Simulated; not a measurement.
# What PBE and G₀W₀@PBE cost for InAlN2

The system is a crystal of composition InAlN2. A run at the G₀W₀@PBE level (4 atoms, 4×4×4 k mesh) needed 5.3 min, on 2 threads of an Arm Neoverse V1. Every run below took under ten minutes.

Cell: 4 atoms, space group R3m, edges of 5.796 Å, angles of 33.1°, 12.91 Å³ per atom. Single points, run with an electronic-structure code. Settings: no spin polarisation.

| Method | Basis | k mesh | Gap (eV) | Pressure (GPa) | Largest force (eV/Å) | Wall time | Hardware | Notes |
| --- | --- | --- | --- | --- | --- | --- | --- | --- |
| PBE | PAW, 420 eV | 10×10×10 | 0.87 | 4.2 | 0.121 | 6.5 s | 2 threads, Arm Neoverse V1 | also forces, stress and bands on a path |
| r²SCAN | PAW, 500 eV | 8×8×8 | 1.24 | 0.0 | 0.003 | 8.8 s | 2 threads, Arm Neoverse V1 | also forces and stress |
| HSE06 | PAW, 420 eV | 4×4×4 | 1.96 | −1.2 | 0.165 | 10 s | 4 threads, Arm Neoverse V1 | also forces and stress |
| PBE0 | PAW, 420 eV | 6×6×6 | 2.62 | −1.2 | 0.184 | 2.4 min | 2 threads, Arm Neoverse V1 | also forces, stress and bands on a path |
| G₀W₀@HSE06 | PAW, 420 eV | 4×4×4 | 2.28 | – | – | 2.8 min | 2 threads, Arm Neoverse V1 | 194 empty bands; screening to 140 eV; contour deformation |
| G₀W₀@LDA | PAW, 420 eV | 4×4×4 | 1.62 | – | – | 89 s | 2 threads, Arm Neoverse V1 | 194 empty bands; screening to 140 eV; contour deformation |
| G₀W₀@PBE | PAW, 420 eV | 4×4×4 | 1.61 | – | – | 5.3 min | 2 threads, Arm Neoverse V1 | 356 empty bands; screening to 210 eV; contour deformation |

No ratio to PBE is drawn for the higher levels, since the runs differ in hardware or settings. The 2.28 eV of G₀W₀@HSE06 is a quasiparticle gap; its starting point has 1.96 eV.

Starting cell: 8 atoms, space group R3m, edges of 11.209 Å, angles of 17.1°, 13.27 Å³ per atom. Relaxation of cell and atoms, run with an electronic-structure code. Further output: fields on a grid. Settings: plane waves to 500 eV with PAW; an 8×8×8 k mesh; no spin polarisation. r²SCAN took 89 s on 4 threads of an Arm Neoverse V1. Result: relaxed volume 12.94 Å³/atom, gap 0.92 eV.

The G₀W₀@PBE run was launched with `dft run input.yaml --threads 2 --pin off --max-ram 3686MiB --backend cpu --events-out ev --progress --plain --runs-dir out`.

Times are wall-clock times, each measured once on a host shared with other jobs, which makes it rough. The times of the program are those of a development build of December 2026. Gaps are read on the k mesh, which can miss the band edges. The results hold for the settings shown, and need not be converged.
